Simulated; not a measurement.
C4H12NbS4: results and run times by method

C4H12NbS4 has 21 atoms, and is taken here with a charge of +1 and with spin multiplicity 1. A run at the PBE0-D4/def2-TZVP level (384 basis functions) took 20 s, on 4 threads of an Arm Neoverse V2. Every run below took under a minute.

Neighbour distances: Nb–S 2.34 Å, C–S 1.85 Å, C–H 1.11 Å. Single points, run with an electronic-structure code. Settings: def2-TZVP (384 functions); no search from other starts; core potential. Each one ran with 4 threads of an Arm Neoverse V2.

Method     Energy (hartree)  HOMO–LUMO gap (eV)  Wall time  Notes
PBE-D4     −1808.56526       1.33                8.0 s      started from an earlier run
revPBE-D4  −1809.19971       1.35                8.0 s      started from an earlier run
PBE0-D4    −1808.66114       3.16                20 s

No ratio to PBE-D4 is drawn for PBE0-D4, since the runs differ in settings.

The PBE0-D4 run was launched with:
    dft run in.yaml --threads 4 --pin off --events-out ev --progress --plain --max-ram 6963MiB

Times are wall-clock times, each measured once on a shared host, where other jobs can slow it. The times of the program are those of a development build of December 2026. Results belong to these settings; their convergence is not shown here.
